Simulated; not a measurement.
# How long does B3LYP take for Ni3H2?

Ni3H2 has 5 atoms, and is taken here as neutral and with spin multiplicity 1. A run at the B3LYP-D4/def2-TZVP level (147 basis functions) finished in 7.0 s, on 4 threads of an Arm Neoverse N1, building on an earlier run. Every run below took under a minute.

Neighbour distances: Ni–Ni 2.18 Å, Ni–H 1.49 to 1.86 Å. Single points, run with an electronic-structure code. Settings: no search from other starts. Each one ran with 4 threads of an Arm Neoverse N1.

| Method | Basis | Energy (hartree) | HOMO–LUMO gap (eV) | Wall time | Notes |
| --- | --- | --- | --- | --- | --- |
| PBE-D4 | def2-TZVP (147 functions) | −4525.46987 | – | 9.5 s | started from an earlier run |
| revPBE-D4 | def2-TZVP (147 functions) | −4525.89867 | – | 9.5 s | started from an earlier run |
| r²SCAN-D4 | def2-TZVP (147 functions) | −4526.08244 | – | 21 s | started from an earlier run |
| HF | STO-3G (56 functions) | −4470.90688 | 7.93 | 2.0 s |  |
| B3LYP-D4 | def2-TZVP (147 functions) | −4526.24109 | 1.91 | 7.0 s | started from an earlier run |
| BHLYP-D4 | def2-TZVP (147 functions) | −4525.80707 | 5.18 | 9.5 s | started from an earlier run |
| PBE0-D4 | def2-TZVP (147 functions) | −4525.35016 | 2.57 | 7.5 s | started from an earlier run |

No ratio to PBE-D4/def2-TZVP is drawn for the higher levels, because of a start from an earlier run.

The B3LYP-D4/def2-TZVP run was launched with `dft run in.yaml --threads 4 --pin off --events-out ev --progress --plain --max-ram 3916MiB`.

Times are wall-clock times, each measured once on a shared host, where other jobs can slow it. The program was a development build of December 2026, and later builds may differ in speed. The results hold for the settings shown, and need not be converged.
